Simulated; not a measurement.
# Timings for Si2H2ClF: HF and r²SCAN

Si2H2ClF (SMILES F[Si][SiH2]Cl) has 6 atoms, and is taken here as neutral and with spin multiplicity 3, which need not be its ground state. A run at the r²SCAN-D4/def2-SVP level (78 basis functions) needed 12 s, on 1 thread of an Intel Xeon at 2.5 GHz (Skylake/Cascade Lake). Every run below took under a minute.

Neighbour distances: Si–Cl 2.04 Å, Si–Si 2.26 Å, Si–F 1.66 Å, Si–H 1.47 Å. Single points, computed with an electronic-structure code. Settings: unrestricted. Hardware for each run: 1 thread of an Intel Xeon at 2.5 GHz (Skylake/Cascade Lake).
- r²SCAN-D4 (def2-SVP, 78 functions; no search from other starts): 12 s; energy −1139.69972 hartree
- HF (STO-3G, 34 functions): 1.6 s; energy −1124.97264 hartree

No ratio is drawn from the two times, since the runs differ in settings. A busy host probably lengthened the run of r²SCAN-D4/def2-SVP.

The r²SCAN-D4/def2-SVP run was launched with `dft run input.yaml --threads 1 --pin off --max-ram 2610MiB --events-out events.jsonl --progress --plain --runs-dir runs`.

Times are wall-clock times, each measured once on a host shared with other jobs, which makes it rough. The times of the program are those of a development build of December 2026. Unless noted, its times include a search for a lower state from other starts. Results belong to these settings; their convergence is not shown here.
